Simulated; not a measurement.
# The cost of calculations on SiN3H3F

SiN3H3F (SMILES [NH][SiH]F.[N][NH]) has 8 atoms, and is taken here as neutral and with spin multiplicity 2. A run at the r²SCAN-D4/def2-SVP level (89 basis functions) needed 1.2 s, on 2 threads of an Intel Xeon 6975P-C (Granite Rapids).

Neighbour distances include: Si–F 1.60 Å, Si–N 1.61 Å, N–N 1.17 Å, Si–H 1.44 Å. No bond of normal length joins SiNH2F and N2H, which come within 1.80 Å. Single points, run with an electronic-structure code. Settings: unrestricted. Each one ran with 2 threads of an Intel Xeon 6975P-C (Granite Rapids).

| Method | Basis | Energy (hartree) | Wall time | Notes |
| --- | --- | --- | --- | --- |
| r²SCAN-D4 | def2-SVP (89 functions) | −554.88622 | 1.2 s | no search from other starts |
| HF | STO-3G (32 functions) | −546.45849 | 0.42 s |  |

No ratio is drawn from the two times, since the runs differ in settings. ⟨S²⟩ of the unrestricted determinant reaches 1.26, against 0.75 for a pure spin state.

The r²SCAN-D4/def2-SVP run was launched with `dft run input.yaml --threads 2 --pin off --max-ram 4350MiB --events-out events.jsonl --progress --plain --runs-dir runs`.

Times are wall-clock times, each measured once on a host shared with other jobs, which makes it rough. The times of the program are those of a development build of December 2026. Unless noted, its times include a search for a lower state from other starts. Results belong to these settings; their convergence is not shown here.
